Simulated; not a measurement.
# Al5H at 3 levels of theory: results, times and hardware

Al5H has 6 atoms, and is taken here with a charge of +1 and with spin multiplicity 2. A run at the PBE0-D4/def2-TZVP level (191 basis functions) needed 22 s, on 2 threads of an Intel Xeon Platinum 8375C (Ice Lake), building on an earlier run. Every run below took under a minute.

Neighbour distances: Al–Al 2.52 to 2.69 Å, Al–H 1.86 Å. Single points, computed with an electronic-structure code. Settings: def2-TZVP (191 functions); unrestricted; no search from other starts; started from an earlier run. Hardware for each run: 2 threads of an Intel Xeon Platinum 8375C (Ice Lake).

| Method | Energy (hartree) | Wall time |
| --- | --- | --- |
| PBE-D4 | −1211.83987 | 8.0 s |
| r²SCAN-D4 | −1212.34910 | 28 s |
| PBE0-D4 | −1211.92806 | 22 s |

No ratio to PBE-D4 is drawn for r²SCAN-D4 or PBE0-D4, because of a start from an earlier run.

The PBE0-D4 run was launched with `dft run in.yaml --threads 2 --pin off --events-out ev --progress --plain --max-ram 4352MiB`.

Each time is the wall time of a single run on a host shared with other jobs, which makes it rough. The program was a development build of December 2026, and later builds may differ in speed. Results belong to these settings; their convergence is not shown here.
